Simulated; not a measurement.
# TiGa47O72: results and run times by method

The system is a supercell of composition TiGa47O72. A run at the r²SCAN level (120 atoms, 1×1×1 shifted k mesh) took 10 s, on one NVIDIA GB200 GPU and 8 threads of an Arm Neoverse V2. Every run below took under a minute.

Cell: 120 atoms, edges of 12.277, 9.142 and 11.621 Å, angles of 90°, 103.7° and 90°, 10.56 Å³ per atom. Single point with forces, populations and analysis of states, computed with an electronic-structure code. Settings: plane waves to 500 eV with PAW; a 1×1×1 shifted k mesh; spin-polarised; symmetry off. r²SCAN took 10 s on one NVIDIA GB200 GPU and 8 threads of an Arm Neoverse V2. Result: gap 0.13 eV, largest force 1.023 eV/Å, net moment 1.00 μB.

The forces show that the atoms are well away from equilibrium.

Starting cell: 120 atoms, edges of 12.277, 9.142 and 11.621 Å, angles of 90°, 103.7° and 90°, 10.56 Å³ per atom. Its atoms' positions may differ from those above. Relaxation of the atoms, run with an electronic-structure code. Further output: populations. Settings: plane waves to 420 eV with PAW; a 1×1×1 shifted k mesh; spin-polarised; symmetry off. PBEsol took 11 s on one NVIDIA GB200 GPU and 8 threads of an Arm Neoverse V2. Result: gap 0.06 eV, net moment 0.92 μB.

The r²SCAN run was launched with `dft run in.yaml --threads 8 --pin off --max-ram 118750MiB --runs-dir r --events-out ev --progress --plain --backend cuda --devices 0, --max-vram 170GiB`.

Each time is the wall time of a single run on a host shared with other jobs, which makes it rough. Other jobs may have used the GPU too. The program was a development build of December 2026, and later builds may differ in speed. With spin, its times can include a search for a lower state. Gaps lie between the cell's highest filled and lowest empty level on the k mesh. Results belong to these settings; their convergence is not shown here.
